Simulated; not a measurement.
# What PBE and HSE06 cost for HfCu2P2

The system is a crystal of composition HfCu2P2. A run at the HSE06 level (5 atoms, 3×3×2 k mesh) finished in 32 s, on 2 threads of an Intel Xeon 6975P-C (Granite Rapids).

Cell: 5 atoms, space group P-3m1, edges of 3.846, 3.846 and 6.177 Å, angles of 90°, 90° and 60°, 15.83 Å³ per atom. Single points with forces, stress and fields on a grid, computed with an electronic-structure code. Settings: plane waves to 420 eV with PAW; no spin polarisation.

| Method | k mesh | Gap (eV) | Pressure (GPa) | Largest force (eV/Å) | Wall time | Hardware | Notes |
| --- | --- | --- | --- | --- | --- | --- | --- |
| PBE | 5×5×3 | none | −3.0 | 1.434 | 4.3 s | 1 thread, Arm Neoverse V1 |  |
| HSE06 | 3×3×2 | none | −3.6 | 1.796 | 32 s | 2 threads, Intel Xeon 6975P-C (Granite Rapids) | also DOS, Bader charges and populations |

No ratio is drawn from the two times, since the runs differ in hardware and settings. The forces show that the atoms are well away from equilibrium.

The HSE06 run was launched with `dft run input.yaml --threads 2 --pin off --max-ram 5120MiB --backend cpu --events-out ev --progress --plain --runs-dir out`.

Times are wall-clock times, each measured once on a shared host, where other jobs can slow it. The program was a development build of December 2026, and later builds may differ in speed. The 3×3×2 mesh is coarse, and a denser one would cost more. Results belong to these settings; their convergence is not shown here.
